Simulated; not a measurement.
# Si47C48Se at 2 levels of theory: results, times and hardware

The system is a supercell of composition Si47C48Se with a charge of +2 per cell. A run at the HSE06 level (96 atoms, 1×1×1 shifted k mesh) took 58 s, on one NVIDIA H100 GPU and 2 threads of an AMD EPYC 7R13 (Zen 3).

Cell: 96 atoms, edges of 9.234, 10.663 and 10.076 Å, angles of 90°, 10.33 Å³ per atom. Single point with forces, populations, fields on a grid and analysis of states, run with an electronic-structure code. Settings: plane waves to 420 eV with PAW; a 1×1×1 shifted k mesh; no spin polarisation; symmetry off. HSE06 took 58 s on one NVIDIA H100 GPU and 2 threads of an AMD EPYC 7R13 (Zen 3). Result: largest force 0.140 eV/Å.

At one k point in this cell, the results of HSE06 may be off.

Starting cell: 96 atoms, edges of 9.234, 10.663 and 10.076 Å, angles of 90°, 10.33 Å³ per atom. Its atoms' positions may differ from those above. Relaxation of the atoms, run with an electronic-structure code. Further output: populations. Settings: plane waves to 420 eV with PAW; a 1×1×1 shifted k mesh; no spin polarisation; symmetry off. PBEsol took 19 s on one NVIDIA H100 GPU and 2 threads of an AMD EPYC 7R13 (Zen 3). Result: gap 2.17 eV.

The HSE06 run was launched with `dft run in.yaml --threads 2 --pin off --max-ram 20900MiB --runs-dir r --events-out ev --progress --plain --backend cuda --devices 0, --max-vram 18GiB`.

Each time is the wall time of a single run on a host shared with other jobs, which makes it rough. Other jobs may have used the GPU too. The program was a development build of December 2026, and later builds may differ in speed. Gaps lie between the cell's highest filled and lowest empty level on the k mesh. The results hold for the settings shown, and need not be converged.
